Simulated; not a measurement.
How long does CCSD(T) take for Sn2H6OF?

Sn2H6OF (SMILES [F][SnH2][OH+][SnH3]) has 10 atoms, and is taken here with a charge of +1 and with spin multiplicity 1. A run at the CCSD(T)/def2-SVP level (110 basis functions) took 21 s, on 2 threads of an Intel Xeon Platinum 8259CL (Cascade Lake). Every run below took under a minute.

Neighbour distances: Sn–F 1.92 Å, Sn–O 2.11 to 2.14 Å, Sn–H 1.69 to 1.70 Å, O–H 0.98 Å. Single points, run with an electronic-structure code. Settings: core potential. Hardware for each run: 2 threads of an Intel Xeon Platinum 8259CL (Cascade Lake).

Method   Basis                       Energy (hartree)  Correlation energy (hartree)  Wall time  Notes
MP2      def2-TZVPP (246 functions)  −605.51849        −1.14301                      9.3 s      10 frozen orbitals
CCSD(T)  def2-SVP (110 functions)    −604.78833        −0.65886                      21 s       10 frozen orbitals

No ratio is drawn from the two times, since the runs differ in settings.

Another geometry was used too. Neighbour distances: Sn–F 1.92 Å, Sn–O 2.17 to 2.23 Å, Sn–H 1.67 to 1.68 Å, O–H 0.96 Å. Single point, run with an electronic-structure code. Settings: def2-SVP (110 functions); no search from other starts; core potential. r²SCAN-D4 took 1.9 s on 2 threads of an Intel Xeon Platinum 8259CL (Cascade Lake). Result: energy −606.95530 hartree, HOMO–LUMO gap 5.84 eV.

The CCSD(T)/def2-SVP run was launched with:
    dft run input.yaml --threads 2 --pin off --max-ram 4350MiB --events-out events.jsonl --progress --plain --runs-dir runs

Each time is the wall time of a single run on a host shared with other jobs, which makes it rough. The program was a development build of December 2026, and later builds may differ in speed. Unless noted, its times include a search for a lower state from other starts. Results belong to these settings; their convergence is not shown here.
